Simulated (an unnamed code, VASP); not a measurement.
# The cost of calculations on Ti2CuSb3

The system is a crystal of composition Ti2CuSb3. A run at the r²SCAN level (6 atoms, 6×6×10 k mesh) took 18 min in VASP, with 1 MPI rank on an Intel Xeon Platinum 8375C (Ice Lake).

Starting cell: 6 atoms, space group P-62m, edges of 7.262, 7.262 and 3.167 Å, angles of 90°, 90° and 120°, 24.10 Å³ per atom. Relaxation of cell and atoms, computed with the unnamed code. Settings: plane waves to 420 eV with PAW; a 6×6×10 k mesh; no spin polarisation; PBE. Result: relaxed volume 24.13 Å³/atom, no gap.

Another cell: 6 atoms, space group P-62m, edges of 7.360, 7.360 and 3.086 Å, angles of 90°, 90° and 120°, 24.13 Å³ per atom. Single point with forces and stress, computed with VASP 6.6.1. Settings: plane waves to 660 eV with PAW (Cu, Sb, Ti_sv); a 6×6×10 k mesh; no spin polarisation. r²SCAN took 18 min with 1 MPI rank on an Intel Xeon Platinum 8375C (Ice Lake). Result: no gap, pressure −1.0 GPa, largest force 0.102 eV/Å.

The time of r²SCAN includes a first step with PBE, which took 5.5 min.

Each step of the r²SCAN run was launched with `mpirun -np 1 vasp_std > vasp.out`.

Each time is the wall time of a single run on a shared host, where other jobs can slow it. Results belong to these settings; their convergence is not shown here.
